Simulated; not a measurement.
# Timings for Zn35AlO36: PBE, HSE06 and more

The system is a supercell of composition Zn35AlO36 with a charge of +1 per cell. A run at the HSE06 level (72 atoms, 1×1×1 k mesh) needed 1.9 min, on 8 threads of an Arm Neoverse V2, building on an earlier run.

Cell: 72 atoms, edges of 9.840, 9.840 and 10.588 Å, angles of 90°, 90° and 120°, 12.33 Å³ per atom. Single points with forces, run with an electronic-structure code. Settings: no spin polarisation. Each run used 8 threads of an Arm Neoverse V2.

| Method | Basis | k mesh | Gap (eV) | Largest force (eV/Å) | Wall time | Notes |
| --- | --- | --- | --- | --- | --- | --- |
| PBE | PAW (an earlier set), 420 eV | 2×2×2 shifted | 1.64 | 0.106 | 95 s | started from an earlier run; also populations and analysis of states |
| r²SCAN | PAW (an earlier set), 500 eV | 2×2×2 shifted | 2.01 | 0.047 | 1.9 min |  |
| HSE06 | PAW (an earlier set), 420 eV | 1×1×1 | 2.47 | 0.135 | 1.9 min | started from an earlier run; also populations and analysis of states |

No ratio to PBE is drawn for r²SCAN or HSE06, since the runs differ in settings.

The HSE06 run was launched with `dft run input.yaml --threads 8 --pin off --max-ram 19783MiB --backend cpu --events-out ev --progress --plain --runs-dir out`.

Times are wall-clock times, each measured once on a host shared with other jobs, which makes it rough. The program was a development build of December 2026, and later builds may differ in speed. Gaps lie between the cell's highest filled and lowest empty level on the k mesh. The 1×1×1 mesh is coarse, and a denser one would cost more. Results belong to these settings; their convergence is not shown here.
